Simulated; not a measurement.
# The cost of calculations on KScS2

The system is a crystal of composition KScS2. A run at the HSE06 level (4 atoms, 6×6×4 k mesh) took 13 min, on 1 thread of an Intel Xeon Platinum 8488C (Sapphire Rapids).

Cell: 4 atoms, space group P-3m1, edges of 3.818, 3.818 and 7.464 Å, angles of 90°, 90° and 120°, 23.56 Å³ per atom. Single points with forces, stress, bands on a path, DOS and populations, run with an electronic-structure code. Settings: plane waves to 420 eV with PAW; no spin polarisation. Each run used 1 thread of an Intel Xeon Platinum 8488C (Sapphire Rapids).

| Method | k mesh | Gap (eV) | Pressure (GPa) | Largest force (eV/Å) | Wall time | Notes |
| --- | --- | --- | --- | --- | --- | --- |
| PBE | 12×12×4 | 1.81 | 0.0 | 0.002 | 45 s | also Bader charges |
| HSE06 | 6×6×4 | 2.90 | −0.8 | 0.082 | 13 min | also fields on a grid |

No cost ratio is given, since the runs differ in settings.

The HSE06 run was launched with `dft run input.yaml --threads 1 --pin off --max-ram 2560MiB --backend cpu --events-out ev --progress --plain --runs-dir out`.

Times are wall-clock times, each measured once on a host shared with other jobs, which makes it rough. The program was a development build of December 2026, and later builds may differ in speed. Gaps are read on the k mesh, which can miss the band edges. Results belong to these settings; their convergence is not shown here.
